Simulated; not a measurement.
# Timings for MnGe2: PBE and r²SCAN

The system is a crystal of composition MnGe2. A relaxation of cell and atoms at the r²SCAN level (6 atoms, 4×4×4 k mesh) needed 51 s, on 1 thread of a virtual AMD Turin (Zen 5). Every run below took under a minute.

Starting cell: 6 atoms, space group Fd-3m, edges of 5.036 Å, angles of 60°, 15.06 Å³ per atom. Relaxations of cell and atoms, run with an electronic-structure code. Further output: populations. Settings: a 4×4×4 k mesh; spin-polarised.

| Method | Basis | Relaxed volume (Å³/atom) | Gap (eV) | Net moment (μB) | Wall time | Hardware |
| --- | --- | --- | --- | --- | --- | --- |
| PBE | PAW, 420 eV | 18.26 | none | 7.18 | 40 s | 1 thread, Arm Neoverse V1 |
| r²SCAN | PAW, 500 eV | 18.12 | none | 7.26 | 51 s | 1 thread, virtual AMD Turin (Zen 5) |

No ratio is drawn from the two times, since the runs differ in hardware and settings.

The r²SCAN run was launched with `dft run input.yaml --threads 1 --pin off --max-ram 3072MiB --backend cpu --events-out ev --progress --plain --runs-dir out`.

Each time is the wall time of a single run on a host shared with other jobs, which makes it rough. The program was a development build of December 2026, and later builds may differ in speed. Some runs may not have reached the lowest state. Results belong to these settings; their convergence is not shown here.
